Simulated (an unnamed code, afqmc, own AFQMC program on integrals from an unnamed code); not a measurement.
# Timings for BSiH2: PBE, CCSD(T) and more

BSiH2 has 4 atoms, and is taken here as neutral and with spin multiplicity 4, which need not be its ground state. A run at the CCSD(T)/def2-QZVPP level (187 basis functions) took 3.7 min in the unnamed code, on 1 thread of an Arm Neoverse V1.

Neighbour distances: B–Si 1.99 Å, B–H 1.19 Å. The geometry need not be a minimum. Single points, computed with the unnamed code.

| Method | Basis | Energy (hartree) | Correlation energy (hartree) | Wall time | Hardware | Notes |
| --- | --- | --- | --- | --- | --- | --- |
| PBE | cc-pVDZ (42 functions) | −315.18793 | – | 1.1 s | 1 thread, AMD EPYC 7R13 (Zen 3) | unrestricted |
| B97M-V | cc-pVDZ (42 functions) | −315.31707 | – | 4.8 s | 1 thread, AMD EPYC 7R13 (Zen 3) | unrestricted |
| r²SCAN | cc-pVDZ (42 functions) | −315.33909 | – | 1.5 s | 1 thread, AMD EPYC 7R13 (Zen 3) | unrestricted |
| HF | cc-pVDZ (42 functions) | −314.65890 | – | 0.27 s | 1 thread, AMD EPYC 7R13 (Zen 3) | unrestricted |
| B3LYP | cc-pVDZ (42 functions) | −315.40444 | – | 0.81 s | 1 thread, AMD EPYC 7R13 (Zen 3) | unrestricted |
| PBE0 | cc-pVDZ (42 functions) | −315.22423 | – | 0.90 s | 1 thread, AMD EPYC 7R13 (Zen 3) | unrestricted |
| ωB97M-V | cc-pVDZ (42 functions) | −315.33348 | – | 3.0 s | 1 thread, AMD EPYC 7R13 (Zen 3) | unrestricted |
| B2PLYP | cc-pVDZ (42 functions) | −315.22021 | – | 0.90 s | 1 thread, AMD EPYC 7R13 (Zen 3) | 6 frozen orbitals; unrestricted |
| MP2 | 6-31++G** (54 functions) | −314.77413 | −0.13064 | 0.49 s | 1 thread, Intel Xeon Platinum 8375C (Ice Lake) | 6 frozen orbitals; unrestricted |
| RPA@PBE | cc-pVDZ (42 functions) | −314.93174 | −0.29132 | 1.7 s | 1 thread, AMD EPYC 7R13 (Zen 3) | 6 frozen orbitals; unrestricted |
| SC-NEVPT2(5,5) | cc-pVDZ (42 functions) | −314.79413 | – | 0.72 s | 1 thread, AMD EPYC 7R13 (Zen 3) | frozen core; restricted open-shell |
| CCSD(T) | cc-pVDZ (42 functions) | −314.83276 | −0.17386 | 1.1 s | 1 thread, AMD EPYC 7R13 (Zen 3) | 6 frozen orbitals; unrestricted |
| CCSD(T) | def2-QZVPP (187 functions) | −314.89314 | −0.21445 | 3.7 min | 1 thread, Arm Neoverse V1 | 6 frozen orbitals; unrestricted |
| CCSDT | def2-mTZVP (47 functions) | −314.81530 | −0.15406 | 71 s | 1 thread, Arm Neoverse V2 | 6 frozen orbitals; restricted open-shell; also forces |
| CCSDT(Q) | cc-pVDZ (42 functions) | −314.83454 | −0.17564 | 9.0 s | 1 thread, AMD EPYC 7R13 (Zen 3) | 6 frozen orbitals; unrestricted |
| CCSDTQ | 6-31G (26 functions) | −314.72093 | −0.09946 | 22 s | 1 × NVIDIA H100 + 2 threads, AMD EPYC 7R13 (Zen 3) | 6 frozen orbitals; unrestricted |
| full CI | 6-31G (26 functions) | −314.72093 | – | 2.7 min | 1 thread, Intel Xeon Platinum 8375C (Ice Lake) | 6 frozen orbitals; restricted open-shell |

No ratio to PBE/cc-pVDZ is drawn for the higher levels, because of different hardware or settings or searches for a lower state. CCSDT(Q)/cc-pVDZ lies 1.78 millihartree below CCSD(T)/cc-pVDZ. The T1 diagnostic reaches 0.049, so coupled cluster is less dependable here than usual.

The geometry is the same as above. Single point, computed with afqmc (an in-house AFQMC program). Settings: cc-pVDZ (42 functions); unrestricted; 9 correlated electrons; integrals made beforehand. AFQMC/HF (phaseless, with the HF trial state; statistical error 1.89 millihartree) result: energy −314.83430 hartree.

The CCSD(T)/def2-QZVPP run was launched with `dft run in.yaml --threads 1 --pin off --events-out ev --progress --plain --max-ram 1843MiB`.

Each time is the wall time of a single run on a shared host, where other jobs can slow it. Other jobs may have used the GPU too. The unnamed code was a development build of December 2026, and later builds may differ in speed. Unless noted, its times include a search for a lower state from other starts. The results hold for the settings shown, and need not be converged.
